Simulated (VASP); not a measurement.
# The cost of calculations on K

The system is a crystal of composition K. A run at the HSE06 level (2 atoms, 6×6×4 k mesh) took 47 min in VASP, with 1 MPI rank on an Intel Xeon 6975P-C (Granite Rapids).

Starting cell: 2 atoms, space group P6_3/mmc, edges of 4.762, 4.762 and 7.830 Å, angles of 90°, 90° and 120°, 76.90 Å³ per atom. Relaxations of cell and atoms, run with VASP 6.6.1. Settings: no spin polarisation.

| Method | Basis | k mesh | Relaxed volume (Å³/atom) | Gap (eV) | Wall time | Hardware |
| --- | --- | --- | --- | --- | --- | --- |
| LDA | PAW (K_sv), 500 eV | 12×12×6 | 64.24 | none | 6.4 min | 1 MPI rank, Intel Xeon |
| PBEsol | PAW (K_sv), 500 eV | 12×12×6 | 70.90 | none | 5.1 min | 1 MPI rank, Intel Xeon |
| r²SCAN+rVV10 | PAW (K_sv), 600 eV | 7×7×4 | 75.23 | none | 28 min | 1 MPI rank, Intel Xeon Platinum 8481C (Sapphire Rapids) |

No ratio to LDA is drawn for r²SCAN+rVV10, since the runs differ in hardware and settings. The time of r²SCAN+rVV10 includes a first step with PBE, which took 37 s.

Another cell: 2 atoms, space group P6_3/mmc, edges of 4.659, 4.659 and 7.610 Å, angles of 90°, 90° and 120°, 71.53 Å³ per atom. Single point with forces and stress, run with VASP 6.6.1. Settings: plane waves to 520 eV with PAW (K_sv); a 6×6×4 k mesh; no spin polarisation. HSE06 took 47 min with 1 MPI rank on an Intel Xeon 6975P-C (Granite Rapids). Result: no gap, pressure 0.2 GPa.

The time of HSE06 includes a first step with PBE, which took 16 s. A busy host probably lengthened the run of HSE06.

Each step of the HSE06 run was launched with `mpirun -np 1 vasp_std > vasp.out`.

Each time is the wall time of a single run on a shared host, where other jobs can slow it. Results belong to these settings; their convergence is not shown here.
